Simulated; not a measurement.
# B2H2O4 at 6 levels of theory: results, times and hardware

B2H2O4 has 8 atoms, and is taken here as neutral and with spin multiplicity 1. A run at the CCSD(T)/def2-TZVPP level (214 basis functions) finished in 63 s, on 4 threads of an Intel Xeon Platinum 8259CL (Cascade Lake), building on an earlier run. Every run below took under five minutes.

Neighbour distances: O–O 1.44 Å, B–O 1.21 to 1.39 Å, O–H 0.97 Å, B–H 1.20 Å. Single points, run with an electronic-structure code. Settings: no search from other starts; started from an earlier run. Hardware for each run: 4 threads of an Intel Xeon Platinum 8259CL (Cascade Lake).

| Method | Basis | Energy (hartree) | Correlation energy (hartree) | HOMO–LUMO gap (eV) | Dipole (D) | Wall time | Notes |
| --- | --- | --- | --- | --- | --- | --- | --- |
| LDA | def2-TZVP (198 functions) | −349.34300 | – | 4.30 | – | 0.85 s |  |
| PBE-D4 | def2-TZVP (198 functions) | −351.64363 | – | 4.40 | 2.37 | 1.6 s | also forces |
| r²SCAN-D4 | def2-TZVP (198 functions) | −351.84748 | – | 5.03 | – | 1.9 s |  |
| HF | def2-TZVP (198 functions) | −350.20589 | – | 15.74 | – | 1.0 s |  |
| PBE0-D4 | def2-TZVP (198 functions) | −351.63443 | – | 7.45 | – | 2.0 s |  |
| CCSD(T) | def2-TZVPP (214 functions) | −351.38156 | −1.17397 | – | – | 63 s | 6 frozen orbitals |

No ratio to PBE-D4/def2-TZVP is drawn for r²SCAN-D4/def2-TZVP, PBE0-D4/def2-TZVP or CCSD(T)/def2-TZVPP, since the runs differ in settings.

The CCSD(T)/def2-TZVPP run was launched with `dft run in.yaml --threads 4 --pin off --events-out ev --progress --plain --max-ram 3916MiB`.

Times are wall-clock times, each measured once on a host shared with other jobs, which makes it rough. The program was a development build of December 2026, and later builds may differ in speed. The results hold for the settings shown, and need not be converged.
